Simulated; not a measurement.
# Timings for SiSe2: PBE, HSE06 and more

The system is a crystal of composition SiSe2. A run at the HSE06 level (6 atoms, 4×4×4 k mesh) took 1.8 min, on 4 threads of an Intel Xeon 6975P-C (Granite Rapids).

Cell: 6 atoms, space group Ibam, edges of 6.364, 6.364 and 5.847 Å, angles of 117.4°, 117.4° and 97.8°, 27.96 Å³ per atom. Single points with forces, stress and bands on a path, computed with an electronic-structure code. Settings: no spin polarisation.

| Method | Basis | k mesh | Gap (eV) | Pressure (GPa) | Largest force (eV/Å) | Wall time | Hardware | Notes |
| --- | --- | --- | --- | --- | --- | --- | --- | --- |
| PBE | PAW, 420 eV | 6×6×6 | 1.71 | 2.3 | 0.257 | 6.0 s | 4 threads, Intel Xeon 6975P-C (Granite Rapids) | also fields on a grid |
| r²SCAN | PAW, 500 eV | 6×6×6 | 2.06 | 0.6 | 0.058 | 9.8 s | 4 threads, Intel Xeon 6975P-C (Granite Rapids) |  |
| HSE06 | PAW, 420 eV | 4×4×4 | 2.66 | 0.6 | 0.205 | 1.8 min | 4 threads, Intel Xeon 6975P-C (Granite Rapids) | also fields on a grid |
| PBE0 | PAW, 420 eV | 4×4×4 | 3.37 | 0.5 | 0.218 | 2.8 min | 4 threads, Arm Neoverse V1 | also fields on a grid |

No ratio to PBE is drawn for r²SCAN, HSE06 or PBE0, since the runs differ in hardware or settings.

Starting cell: 6 atoms, space group Ibam, edges of 6.405 Å, angles of 124.6°, 81.5° and 125.5°, 28.25 Å³ per atom. Relaxations at fixed volume, computed with an electronic-structure code. Settings: a 6×6×6 k mesh; no spin polarisation. Each one ran with 4 threads of an Arm Neoverse V1.

| Method | Basis | Gap (eV) | Wall time |
| --- | --- | --- | --- |
| BLYP | PAW, 420 eV | 1.52 | 20 s |
| r²SCAN-D4 | PAW, 500 eV | 2.11 | 40 s |

No cost ratio is given, since the runs differ in settings.

The HSE06 run was launched with `dft run input.yaml --threads 4 --pin off --max-ram 4608MiB --backend cpu --events-out ev --progress --plain --runs-dir out`.

Times are wall-clock times, each measured once on a host shared with other jobs, which makes it rough. The program was a development build of December 2026, and later builds may differ in speed. Gaps are read on the k mesh, which can miss the band edges. Results belong to these settings; their convergence is not shown here.
